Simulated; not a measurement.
# The cost of calculations on Cu4Ga

Cu4Ga has 5 atoms, and is taken here with a charge of +1 and with spin multiplicity 1. A run at the PBE0-D4/def2-TZVP level (228 basis functions) took 7.0 s, on 4 threads of an Intel Xeon 6975P-C (Granite Rapids). Every run below took under ten seconds.

Neighbour distances: Cu–Ga 2.48 to 2.58 Å, Cu–Cu 2.41 to 2.42 Å. Single points, run with an electronic-structure code. Settings: def2-TZVP (228 functions); no search from other starts. Hardware for each run: 4 threads of an Intel Xeon 6975P-C (Granite Rapids).

| Method | Energy (hartree) | HOMO–LUMO gap (eV) | Wall time | Notes |
| --- | --- | --- | --- | --- |
| PBE-D4 | −8485.59417 | 0.78 | 2.7 s | started from an earlier run |
| r²SCAN-D4 | −8486.76723 | 0.94 | 5.0 s | started from an earlier run |
| PBE0-D4 | −8485.58720 | 2.27 | 7.0 s |  |

No ratio to PBE-D4 is drawn for r²SCAN-D4 or PBE0-D4, because of different settings or a start from an earlier run.

The PBE0-D4 run was launched with `dft run in.yaml --threads 4 --pin off --events-out ev --progress --plain --max-ram 4787MiB`.

Times are wall-clock times, each measured once on a host shared with other jobs, which makes it rough. The program was a development build of December 2026, and later builds may differ in speed. Results belong to these settings; their convergence is not shown here.
